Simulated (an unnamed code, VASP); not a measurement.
# How long does B3LYP take for HfGe?

The system is a crystal of composition HfGe. A run at the B3LYP level (2 atoms, 4×4×4 k mesh) finished in 31 s in the unnamed code, on one NVIDIA H100 GPU and 2 threads of an AMD EPYC 7R13 (Zen 3).

Cell: 2 atoms, space group P4/mmm, edges of 3.220, 3.220 and 4.108 Å, angles of 90°, 21.29 Å³ per atom. Single points with forces and stress, run with the unnamed code. Settings: no spin polarisation.

| Method | Basis | k mesh | Gap (eV) | Pressure (GPa) | Wall time | Hardware | Notes |
| --- | --- | --- | --- | --- | --- | --- | --- |
| PBE | PAW, 420 eV | 8×8×7 | none | 61.3 | 7.9 s | 2 threads, AMD EPYC (Zen 3) |  |
| r²SCAN | PAW, 500 eV | 8×8×7 | none | 60.6 | 23 s | 2 threads, AMD EPYC (Zen 3) | also bands on a path, fields on a grid and band characters |
| HF | PAW, 420 eV | 4×4×4 | none | 76.0 | 13 s | 1 × NVIDIA H100 + 2 threads, AMD EPYC 7R13 (Zen 3) |  |
| B3LYP | PAW, 420 eV | 4×4×4 | none | 66.3 | 31 s | 1 × NVIDIA H100 + 2 threads, AMD EPYC 7R13 (Zen 3) | also fields on a grid |
| HSE06 | PAW, 420 eV | 4×4×4 | none | 62.6 | 35 s | 1 × NVIDIA H100 + 2 threads, AMD EPYC 7R13 (Zen 3) | also bands on a path |
| PBE0 | PAW, 420 eV | 4×4×4 | none | 62.8 | 13 s | 1 × NVIDIA H100 + 2 threads, AMD EPYC 7R13 (Zen 3) |  |

No ratio to PBE is drawn for the higher levels, since the runs differ in hardware or settings.

The starting cell is the same as above. Relaxations of cell and atoms, computed with the unnamed code. Settings: plane waves to 420 eV with PAW; no spin polarisation.

| Method | k mesh | Relaxed volume (Å³/atom) | Gap (eV) | Wall time | Hardware |
| --- | --- | --- | --- | --- | --- |
| PBE | 8×8×7 | 22.42 | none | 95 s | 2 threads, AMD EPYC (Zen 3) |
| B3LYP | 4×4×4 | 30.62 | none | 3.3 min | 1 × NVIDIA H100 + 2 threads, AMD EPYC 7R13 (Zen 3) |

No cost ratio is given, since the runs differ in hardware and settings.

The cell is the same as at the start above. Single points with forces and stress, run with VASP 6.6.1. Settings: plane waves to 520 eV with PAW (Ge_d, Hf_pv); no spin polarisation. Hardware for each run: 1 MPI rank on an Intel Xeon Platinum 8259CL (Cascade Lake).

| Method | k mesh | Gap (eV) | Pressure (GPa) |
| --- | --- | --- | --- |
| PBE | 8×8×7 | none | 61.3 |
| HF | 4×4×4 | none | 70.4 |
| r²SCAN0 | 4×4×4 | none | 60.4 |

Each step of the r²SCAN0 run was launched with `mpirun -np 1 vasp_std > vasp.out`.

Each time is the wall time of a single run on a shared host, where other jobs can slow it. Other jobs may have used the GPU too. The times of the unnamed code are those of a development build of December 2026. The 4×4×4 mesh is coarse, and a denser one would cost more. Results belong to these settings; their convergence is not shown here.
